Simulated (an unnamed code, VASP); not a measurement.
The cost of calculations on TbRh3B

The system is a crystal of composition TbRh3B. A run at the r²SCAN+U level (5 atoms, 6×6×6 k mesh) took 3.0 min in the unnamed code, on 1 thread of an Arm Neoverse V1, building on an earlier run.

Cell: 5 atoms, space group Pm-3m, edges of 4.150 Å, angles of 90°, 14.29 Å³ per atom. Single point with populations and fields on a grid, run with VASP 6.6.1. Settings: plane waves to 600 eV with PAW (B, Rh_pv, Tb); a 7×7×7 k mesh; spin-polarised; PBEsol. Result: no gap, pressure 0.2 GPa, net moment 6.25 μB.

Another cell: 5 atoms, space group Pm-3m, edges of 4.195 Å, angles of 90°, 14.76 Å³ per atom. Single point with forces, stress, DOS, Bader charges, populations and fields on a grid, computed with the unnamed code. Settings: plane waves to 500 eV with PAW; a 6×6×6 k mesh; no spin polarisation; symmetry off; started from an earlier run. r²SCAN+U (U = 2.2 eV on Tb) took 3.0 min on 1 thread of an Arm Neoverse V1. Result: no gap, pressure −1.9 GPa.

The r²SCAN+U run was launched with:
    dft run input.yaml --threads 1 --pin off --max-ram 2560MiB --backend cpu --events-out ev --progress --plain --runs-dir out

Each time is the wall time of a single run on a host shared with other jobs, which makes it rough. The times of the unnamed code are those of a development build of December 2026. Some runs may not have reached the lowest state. The results hold for the settings shown, and need not be converged.
